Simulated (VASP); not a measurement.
# Timings for Ca2NiAs2: revPBE and r²SCAN

The system is a crystal of composition Ca2NiAs2. A run at the r²SCAN level (10 atoms, 3×3×4 k mesh) needed 14 min in VASP, with 1 MPI rank on an Intel Xeon.

Cell: 10 atoms, space group Cmcm, edges of 6.139, 7.137 and 5.339 Å, angles of 90°, 90° and 64.5°, 21.12 Å³ per atom. Single points with forces and stress, computed with VASP 6.6.1. Settings: a 3×3×4 k mesh; no spin polarisation. Each one ran with 1 MPI rank on an Intel Xeon.

| Method | Basis | Gap (eV) | Pressure (GPa) | Largest force (eV/Å) | Wall time | Notes |
| --- | --- | --- | --- | --- | --- | --- |
| revPBE | PAW (As, Ca_sv, Ni), 600 eV | none | 12.5 | 7.120 | 4.6 min |  |
| r²SCAN | PAW (As, Ca_sv, Ni), 660 eV | none | 8.7 | 6.584 | 14 min | also fields on a grid |

No ratio is drawn from the two times, since the runs differ in settings. The forces show that the atoms are well away from equilibrium. The time of r²SCAN includes a first step with PBE, which took 4.5 min.

Each step of the r²SCAN run was launched with `mpirun -np 1 vasp_std > vasp.out`.

Each time is the wall time of a single run on a shared host, where other jobs can slow it. The results hold for the settings shown, and need not be converged.
